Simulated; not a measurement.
# How long does CCSD(T) take for CH5LiSi2?

CH5LiSi2 has 9 atoms, and is taken here as neutral and with spin multiplicity 1. A run at the CCSD(T)/def2-TZVPP level (204 basis functions) finished in 32 s, on 2 threads of an Intel Xeon at 2.6 GHz. Every run below took under a minute.

Neighbour distances: Si–C 1.68 to 1.80 Å, Li–Si 2.51 Å, Li–C 1.93 Å, Si–H 1.49 to 1.55 Å. Single points, computed with an electronic-structure code. Settings: def2-TZVPP (204 functions). Hardware for each run: 2 threads of an Intel Xeon at 2.6 GHz.
- PBE-D4: 2.1 s; energy −627.21363 hartree
- r²SCAN-D4: 4.3 s; energy −627.50920 hartree
- B3LYP-D4: 2.6 s; energy −627.65944 hartree
- PBE0-D4: 2.7 s; energy −627.27901 hartree, HOMO–LUMO gap 4.80 eV
- ωB97M-V: 8.5 s; energy −627.51067 hartree
- CCSD(T) (11 frozen orbitals): 32 s; energy −626.58955 hartree, correlation energy −0.52814 hartree

With matching settings and hardware, r²SCAN-D4 took about 2.0 times as long as PBE-D4, ωB97M-V about 4.0 times and CCSD(T) about 15 times.

The CCSD(T) run was launched with `dft run in.yaml --threads 2 --pin off --events-out ev --progress --plain --max-ram 4352MiB`.

Each time is the wall time of a single run on a host shared with other jobs, which makes it rough. The times of the program are those of a development build of December 2026. Unless noted, its times include a search for a lower state from other starts. Results belong to these settings; their convergence is not shown here.
